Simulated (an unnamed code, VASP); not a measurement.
# LiZnPS4 at 2 levels of theory: results, times and hardware

The system is a crystal of composition LiZnPS4. A run at the r²SCAN level (7 atoms, 5×5×5 k mesh) needed 12 s in the unnamed code, on 1 thread of an Intel Xeon 6975P-C (Granite Rapids).

Cell: 7 atoms, space group I-4, edges of 6.005 Å, angles of 123.1°, 123.1° and 84.6°, 20.74 Å³ per atom. Single point with forces and stress, computed with the unnamed code. Settings: plane waves to 500 eV with PAW; a 5×5×5 k mesh; no spin polarisation. r²SCAN took 12 s on 1 thread of an Intel Xeon 6975P-C (Granite Rapids). Result: gap 3.34 eV, pressure 1.6 GPa, largest force 0.241 eV/Å.

Another cell: 7 atoms, space group I-4, edges of 6.027 Å, angles of 123.1°, 123.1° and 84.6°, 20.96 Å³ per atom. Single point with forces and stress, computed with VASP 6.6.1. Settings: plane waves to 750 eV with PAW (Li_sv, P, S, Zn); a 3×3×3 k mesh; no spin polarisation; RPBE with 1 MPI rank on an AMD EPYC 7R13 (Zen 3). Result: gap 3.33 eV, pressure 4.1 GPa, largest force 0.248 eV/Å.

A busy host probably lengthened the run of RPBE.

The r²SCAN run was launched with `dft run input.yaml --threads 1 --pin off --max-ram 2560MiB --backend cpu --events-out ev --progress --plain --runs-dir out`.

Times are wall-clock times, each measured once on a host shared with other jobs, which makes it rough. The unnamed code was a development build of December 2026, and later builds may differ in speed. Gaps are read on the k mesh, which can miss the band edges. Results belong to these settings; their convergence is not shown here.
